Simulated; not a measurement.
# What PBE and CCSD(T) cost for GeH3Se

GeH3Se (SMILES [GeH2+][SeH]) has 5 atoms, and is taken here with a charge of +1 and with spin multiplicity 1. A run at the CCSD(T)/def2-TZVPP level (138 basis functions) needed 22 s, on 2 threads of an Arm Neoverse V1. Every run below took under a minute.

Neighbour distances: Ge–Se 2.23 Å, Se–H 1.48 Å, Ge–H 1.52 Å. Single points, run with an electronic-structure code. Settings: def2-TZVPP (138 functions). Each run used 2 threads of an Arm Neoverse V1.

| Method | Energy (hartree) | Correlation energy (hartree) | HOMO–LUMO gap (eV) | Wall time | Notes |
| --- | --- | --- | --- | --- | --- |
| PBE-D4 | −4479.40012 | – | – | 1.2 s |  |
| r²SCAN-D4 | −4480.05280 | – | – | 3.0 s |  |
| B3LYP-D4 | −4480.16491 | – | – | 2.0 s |  |
| PBE0-D4 | −4479.52953 | – | 5.15 | 2.0 s |  |
| ωB97M-V | −4479.81254 | – | – | 7.0 s |  |
| CCSD(T) | −4477.24027 | −0.54210 | – | 22 s | 18 frozen orbitals |

With matching settings and hardware, r²SCAN-D4 took about 2.4 times as long as PBE-D4, ωB97M-V about 5.6 times and CCSD(T) about 18 times.

Neighbour distances at the start: Ge–Se 2.26 Å, Se–H 1.49 Å, Ge–H 1.54 Å. Geometry optimisation, run with an electronic-structure code. Settings: def2-TZVP. MP2 took 24 s on 1 thread of an Arm Neoverse V2. Result: energy −4477.19378 hartree, correlation energy −0.49648 hartree.

The CCSD(T)/def2-TZVPP run was launched with `dft run in.yaml --threads 2 --pin off --events-out ev --progress --plain --max-ram 4352MiB`.

Each time is the wall time of a single run on a host shared with other jobs, which makes it rough. The program was a development build of December 2026, and later builds may differ in speed. Unless noted, its times include a search for a lower state from other starts. The results hold for the settings shown, and need not be converged.
